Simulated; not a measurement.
# What PBE and CCSD(T) cost for CH3S2Si

CH3S2Si has 7 atoms, and is taken here with a charge of +1 and with spin multiplicity 1. A run at the CCSD(T)/def2-TZVPP level (199 basis functions) took 71 s, on 2 threads of an Arm Neoverse V1.

Neighbour distances include: S–S 1.90 Å, Si–S 2.13 Å, Si–C 1.73 Å, Si–H 1.47 Å. Single points, computed with an electronic-structure code. Settings: def2-TZVPP (199 functions). Hardware for each run: 2 threads of an Arm Neoverse V1.

| Method | Energy (hartree) | Correlation energy (hartree) | HOMO–LUMO gap (eV) | Wall time | Notes |
| --- | --- | --- | --- | --- | --- |
| PBE-D4 | −1124.96113 | – | – | 4.4 s |  |
| r²SCAN-D4 | −1125.38327 | – | – | 9.0 s |  |
| B3LYP-D4 | −1125.54959 | – | – | 3.8 s |  |
| PBE0-D4 | −1125.03505 | – | 2.32 | 4.3 s |  |
| ωB97M-V | −1125.38559 | – | – | 13 s |  |
| CCSD(T) | −1123.99910 | −0.70903 | – | 71 s | 16 frozen orbitals |

On like hardware and at like settings, r²SCAN-D4 took about 2.0 times as long as PBE-D4, ωB97M-V about 2.8 times and CCSD(T) about 16 times.

The CCSD(T) run was launched with `dft run in.yaml --threads 2 --pin off --events-out ev --progress --plain --max-ram 4352MiB`.

Times are wall-clock times, each measured once on a host shared with other jobs, which makes it rough. The times of the program are those of a development build of December 2026. Unless noted, its times include a search for a lower state from other starts. Results belong to these settings; their convergence is not shown here.
